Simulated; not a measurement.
# Timings for CHClSi: PBE, CCSDT(Q) and more

CHClSi has 4 atoms, and is taken here as neutral and with spin multiplicity 1. A run at the CCSDT(Q)/cc-pVDZ level (55 basis functions) took 39 s, on 1 thread of an Arm Neoverse N1.

Neighbour distances: Si–Cl 2.53 Å, C–Cl 1.81 Å, Si–C 1.71 Å, C–H 1.08 Å. Single points, computed with an electronic-structure code. Settings: cc-pVDZ (55 functions). Hardware for each run: 1 thread of an Arm Neoverse N1.

| Method | Energy (hartree) | Correlation energy (hartree) | Dipole (D) | Wall time | Notes |
| --- | --- | --- | --- | --- | --- |
| LDA | −785.30125 | – | – | 1.4 s | unrestricted |
| PBE | −787.92402 | – | – | 2.7 s | unrestricted |
| B97M-V | −788.11919 | – | – | 12 s | unrestricted |
| r²SCAN | −788.22422 | – | 0.89 | 8.0 s | unrestricted; also forces |
| HF | −786.78695 | – | – | 3.9 s | unrestricted |
| B3LYP | −788.34030 | – | – | 3.6 s | unrestricted |
| PBE0 | −787.98685 | – | 0.95 | 4.8 s | unrestricted; also forces |
| ωB97M-V | −788.25623 | – | 1.08 | 17 s | unrestricted; also forces |
| B2PLYP | −787.99440 | – | – | 8.0 s | 11 frozen orbitals; unrestricted |
| RPA@PBE | −787.33641 | −0.57679 | – | 4.7 s | 11 frozen orbitals; unrestricted |
| SC-NEVPT2(8,8) | −787.13212 | – | – | 13 s | frozen core |
| CCSD(T) | −787.18057 | −0.39660 | – | 4.4 s | 11 frozen orbitals; also forces |
| CCSDT(Q) | −787.18301 | −0.39904 | – | 39 s | 11 frozen orbitals |

On like hardware and at like settings, CCSDT(Q) took about 3.1 times as long as SC-NEVPT2(8,8). No ratio to SC-NEVPT2(8,8) is drawn for CCSD(T), since the runs differ in settings. ⟨S²⟩ of the unrestricted determinant reaches 0.35, against 0.00 for a pure spin state. CCSDT(Q) lies 2.44 millihartree below CCSD(T).

Another geometry was used too. Neighbour distances: Si–Cl 2.58 Å, C–Cl 1.80 Å, Si–C 1.70 Å, C–H 1.07 Å. The geometry need not be a minimum. Single points, computed with an electronic-structure code. Settings: cc-pVDZ (55 functions). Hardware for each run: 1 thread of an Arm Neoverse N1.

| Method | Energy (hartree) | Correlation energy (hartree) | Wall time | Notes |
| --- | --- | --- | --- | --- |
| PBE | −787.92346 | – | 2.6 s | unrestricted |
| MP2 | −787.13345 | −0.34817 | 0.84 s | 11 frozen orbitals |

No ratio is drawn from the two times, since the runs differ in settings.

The CCSDT(Q) run was launched with `dft run in.yaml --threads 1 --pin off --events-out ev --progress --plain --max-ram 2393MiB`.

Times are wall-clock times, each measured once on a shared host, where other jobs can slow it. The times of the program are those of a development build of December 2026. Unless noted, its times include a search for a lower state from other starts. Results belong to these settings; their convergence is not shown here.
